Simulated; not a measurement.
# The cost of calculations on BSiH5O

BSiH5O has 8 atoms, and is taken here as neutral and with spin multiplicity 1. A run at the CCSD(T)/def2-TZVPP level (174 basis functions) finished in 26 s, on 2 threads of an Arm Neoverse V2.

Neighbour distances include: B–Si 2.21 Å, B–O 1.38 Å, Si–H 1.52 to 1.63 Å, O–H 0.96 Å. Single points, run with an electronic-structure code. Settings: def2-TZVPP (174 functions). Each one ran with 2 threads of an Arm Neoverse V2.

| Method | Energy (hartree) | Correlation energy (hartree) | HOMO–LUMO gap (eV) | Wall time | Notes |
| --- | --- | --- | --- | --- | --- |
| PBE-D4 | −392.32976 | – | – | 1.6 s |  |
| r²SCAN-D4 | −392.51889 | – | – | 3.3 s |  |
| B3LYP-D4 | −392.64161 | – | – | 2.2 s |  |
| PBE0-D4 | −392.36367 | – | 5.45 | 2.2 s |  |
| ωB97M-V | −392.53380 | – | – | 7.0 s |  |
| CCSD(T) | −391.95426 | −0.54528 | – | 26 s | 7 frozen orbitals |

With matching settings and hardware, r²SCAN-D4 took about 2.0 times as long as PBE-D4, ωB97M-V about 4.2 times and CCSD(T) about 15 times.

The CCSD(T) run was launched with `dft run in.yaml --threads 2 --pin off --events-out ev --progress --plain --max-ram 4352MiB`.

Each time is the wall time of a single run on a host shared with other jobs, which makes it rough. The program was a development build of December 2026, and later builds may differ in speed. Unless noted, its times include a search for a lower state from other starts. Results belong to these settings; their convergence is not shown here.
